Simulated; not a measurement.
How long does r²SCAN take for VBr3?

The system is a crystal of composition VBr3. A relaxation of cell and atoms at the r²SCAN level (8 atoms, 6×6×12 k mesh) took 16 min, on 1 thread of an Intel Xeon Platinum 8488C (Sapphire Rapids).

Starting cell: 8 atoms, space group P6_3/mmc, edges of 9.943, 9.943 and 3.363 Å, angles of 90°, 90° and 120°, 35.99 Å³ per atom. Relaxations of cell and atoms, run with an electronic-structure code. Further output: populations. Settings: spin-polarised.

Method  Basis        k mesh  Relaxed volume (Å³/atom)  Gap (eV)  Net moment (μB)  Wall time  Hardware                                               Notes
PBE     PAW, 420 eV  6×6×12  40.55                     none      4.00             11 min     1 thread, Arm Neoverse V2
PBEsol  PAW, 420 eV  6×6×10  33.48                     none      4.00             6.2 min    2 threads, Arm Neoverse V2                             also fields on a grid
r²SCAN  PAW, 500 eV  6×6×12  34.98                     none      4.00             16 min     1 thread, Intel Xeon Platinum 8488C (Sapphire Rapids)

No ratio to PBE is drawn for r²SCAN, since the runs differ in hardware and settings.

The r²SCAN run was launched with:
    dft run input.yaml --threads 1 --pin off --max-ram 2560MiB --backend cpu --events-out ev --progress --plain --runs-dir out

Each time is the wall time of a single run on a host shared with other jobs, which makes it rough. The program was a development build of December 2026, and later builds may differ in speed. With spin, its times can include a search for a lower state. Some runs may not have reached the lowest state. The results hold for the settings shown, and need not be converged.
